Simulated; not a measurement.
# C6H2I2OS at 2 levels of theory: results, times and hardware

C6H2I2OS (SMILES C#CC(=CC(I)=C=O)SI) has 12 atoms, and is taken here as neutral and with spin multiplicity 1. A run at the r²SCAN-D4/def2-SVP level (178 basis functions) needed 2.8 s, on 8 threads of an AMD EPYC 7R43 (Zen 3).

Neighbour distances include: S–I 2.38 Å, C–I 2.13 Å, C–S 1.77 Å, C–O 1.16 Å. Single points, computed with an electronic-structure code. Hardware for each run: 8 threads of an AMD EPYC 7R43 (Zen 3).

| Method | Basis | Energy (hartree) | HOMO–LUMO gap (eV) | Wall time | Notes |
| --- | --- | --- | --- | --- | --- |
| r²SCAN-D4 | def2-SVP (178 functions) | −1298.22218 | 1.62 | 2.8 s | no search from other starts; core potential |
| HF | STO-3G (100 functions) | −14393.82284 | – | 1.5 s |  |

No ratio is drawn from the two times, since the runs differ in settings.

The r²SCAN-D4/def2-SVP run was launched with `dft run input.yaml --threads 8 --pin off --max-ram 13920MiB --events-out events.jsonl --progress --plain --runs-dir runs`.

Times are wall-clock times, each measured once on a shared host, where other jobs can slow it. The program was a development build of December 2026, and later builds may differ in speed. Unless noted, its times include a search for a lower state from other starts. Results belong to these settings; their convergence is not shown here.
